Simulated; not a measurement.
# How long does HSE06 take for Na32CF31?

The system is a supercell of composition Na32CF31 with a charge of −2 per cell. A run at the HSE06 level (64 atoms, 1×1×1 shifted k mesh) needed 44 s, on one NVIDIA H100 GPU and 4 threads of an AMD EPYC 7R13 (Zen 3). Every run below took under a minute.

Cell: 64 atoms, edges of 9.260 Å, angles of 90°, 12.41 Å³ per atom. Single point with forces, populations and analysis of states, computed with an electronic-structure code. Settings: plane waves to 420 eV with PAW; a 1×1×1 shifted k mesh; spin-polarised; symmetry off. HSE06 took 44 s on one NVIDIA H100 GPU and 4 threads of an AMD EPYC 7R13 (Zen 3). Result: gap 1.26 eV, largest force 0.165 eV/Å, net moment 1.00 μB.

Starting cell: 64 atoms, edges of 9.260 Å, angles of 90°, 12.41 Å³ per atom. Its atoms' positions may differ from those above. Relaxation of the atoms, computed with an electronic-structure code. Further output: populations. Settings: plane waves to 420 eV with PAW; a 1×1×1 shifted k mesh; spin-polarised; symmetry off. PBEsol took 12 s on one NVIDIA H100 GPU and 4 threads of an AMD EPYC 7R13 (Zen 3). Result: gap 0.44 eV, net moment 1.00 μB.

The HSE06 run was launched with `dft run in.yaml --threads 4 --pin off --max-ram 42750MiB --runs-dir r --events-out ev --progress --plain --backend cuda --devices 0, --max-vram 37GiB`.

Times are wall-clock times, each measured once on a shared host, where other jobs can slow it. Other jobs may have used the GPU too. The times of the program are those of a development build of December 2026. With spin, its times can include a search for a lower state. Gaps lie between the cell's highest filled and lowest empty level on the k mesh. The results hold for the settings shown, and need not be converged.
